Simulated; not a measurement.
# Timings for TaCl2F: PBE and r²SCAN

The system is a crystal of composition TaCl2F. A run at the r²SCAN level (8 atoms, 8×8×6 k mesh) finished in 2.3 min, on 1 thread of an Arm Neoverse V1. Every run below took under ten minutes.

Cell: 8 atoms, space group C2/m, edges of 7.806, 7.806 and 6.505 Å, angles of 103.9°, 103.9° and 30.6°, 24.43 Å³ per atom. Single points with forces and stress, computed with an electronic-structure code. Settings: an 8×8×6 k mesh; no spin polarisation. Each one ran with 1 thread of an Arm Neoverse V1.
- PBE (plane waves to 420 eV with PAW; also bands on a path, DOS, Bader charges and populations): 5.1 min; no gap, pressure 0.0 GPa, largest force 0.001 eV/Å
- r²SCAN (plane waves to 500 eV with PAW): 2.3 min; no gap, pressure −1.7 GPa, largest force 0.687 eV/Å

No cost ratio is given, since the runs differ in settings.

The r²SCAN run was launched with `dft run input.yaml --threads 1 --pin off --max-ram 2560MiB --backend cpu --events-out ev --progress --plain --runs-dir out`.

Times are wall-clock times, each measured once on a shared host, where other jobs can slow it. The times of the program are those of a development build of December 2026. The results hold for the settings shown, and need not be converged.
